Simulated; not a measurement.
Timings for C4H7Ga: BLYP, CCSD(T) and more

C4H7Ga (SMILES [GaH2][CH2]C1=CC1) has 12 atoms, and is taken here as neutral and with spin multiplicity 1. A run at the CCSD(T)/def2-TZVPP level (270 basis functions) finished in 3.4 min, on 4 threads of an Intel Xeon Platinum 8488C (Sapphire Rapids). Every run below took under five minutes.

Neighbour distances: Ga–C 2.00 Å, C–C 1.29 to 1.50 Å, Ga–H 1.57 Å, C–H 1.08 to 1.10 Å. Single points, computed with an electronic-structure code. Each run used 4 threads of an Intel Xeon Platinum 8488C (Sapphire Rapids).

Method     Basis                       Energy (hartree)  Correlation energy (hartree)  HOMO–LUMO gap (eV)  Dipole (D)  Wall time  Notes
BLYP-D4    def2-TZVPP (270 functions)  −2081.44310       –                             2.75                –           2.8 s
revPBE-D4  def2-TZVPP (270 functions)  −2081.28140       –                             2.92                –           2.7 s
B97M-V     def2-TZVPP (270 functions)  −2081.07736       –                             3.08                –           8.0 s
r²SCAN-D4  def2-TZVPP (270 functions)  −2081.32821       –                             3.25                1.17        4.9 s      also forces
BHLYP-D4   def2-TZVPP (270 functions)  −2081.31682       –                             6.40                –           4.7 s
HSE06-D4   def2-TZVPP (270 functions)  −2080.98551       –                             3.95                –           4.4 s
PBE0-D4    def2-TZVPP (270 functions)  −2080.99640       –                             4.72                –           4.0 s
B2PLYP     def2-TZVPP (270 functions)  −2080.92037       –                             –                   –           7.0 s      13 frozen orbitals
MP2        def2-QZVPP (527 functions)  −2079.95829       −1.17453                      –                   –           32 s       13 frozen orbitals
RPA@PBE    def2-TZVPP (270 functions)  −2080.11208       −1.44038                      –                   –           7.5 s      13 frozen orbitals
CCSD(T)    def2-TZVPP (270 functions)  −2079.69490       −0.95840                      –                   –           3.4 min    13 frozen orbitals

On like hardware and at like settings, B2PLYP/def2-TZVPP took about 2.5 times as long as BLYP-D4/def2-TZVPP, RPA@PBE/def2-TZVPP about 2.7 times and CCSD(T)/def2-TZVPP about 73 times. No ratio to BLYP-D4/def2-TZVPP is drawn for r²SCAN-D4/def2-TZVPP or MP2/def2-QZVPP, since the runs differ in settings.

The CCSD(T)/def2-TZVPP run was launched with:
    dft run in.yaml --threads 4 --pin off --events-out ev --progress --plain --max-ram 10444MiB

Times are wall-clock times, each measured once on a shared host, where other jobs can slow it. The program was a development build of December 2026, and later builds may differ in speed. Unless noted, its times include a search for a lower state from other starts. Results belong to these settings; their convergence is not shown here.
